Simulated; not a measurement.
# Timings for CH6Cl2GeSi: r²SCAN and PBE0

CH6Cl2GeSi (SMILES [CH3][GeH2][SiH](Cl)Cl) has 11 atoms, and is taken here as neutral and with spin multiplicity 3, which need not be its ground state. A run at the PBE0/def2-SVPD level (184 basis functions) finished in 44 s, on 2 threads of an Arm Neoverse V2. Every run below took under a minute.

Neighbour distances include: Ge–Si 2.38 Å, Ge–C 1.97 Å, Si–Cl 2.09 Å, Ge–H 1.54 Å. Single point, computed with an electronic-structure code. Settings: def2-SVPD (184 functions); unrestricted. PBE0 took 44 s on 2 threads of an Arm Neoverse V2. Result: energy −3327.12654 hartree.

Another geometry was used too. Neighbour distances include: Ge–Si 2.34 Å, Ge–C 1.97 Å, Si–Cl 2.02 Å, Ge–H 1.51 Å. Single point, run with an electronic-structure code. Settings: def2-SVP (130 functions); unrestricted; no search from other starts. r²SCAN-D4 took 9.6 s on 2 threads of an Arm Neoverse V2. Result: energy −3327.71914 hartree.

The PBE0/def2-SVPD run was launched with `dft run input.yaml --threads 2 --pin off --max-ram 4350MiB --events-out events.jsonl --progress --plain --runs-dir runs`.

Times are wall-clock times, each measured once on a host shared with other jobs, which makes it rough. The times of the program are those of a development build of December 2026. Unless noted, its times include a search for a lower state from other starts. The results hold for the settings shown, and need not be converged.
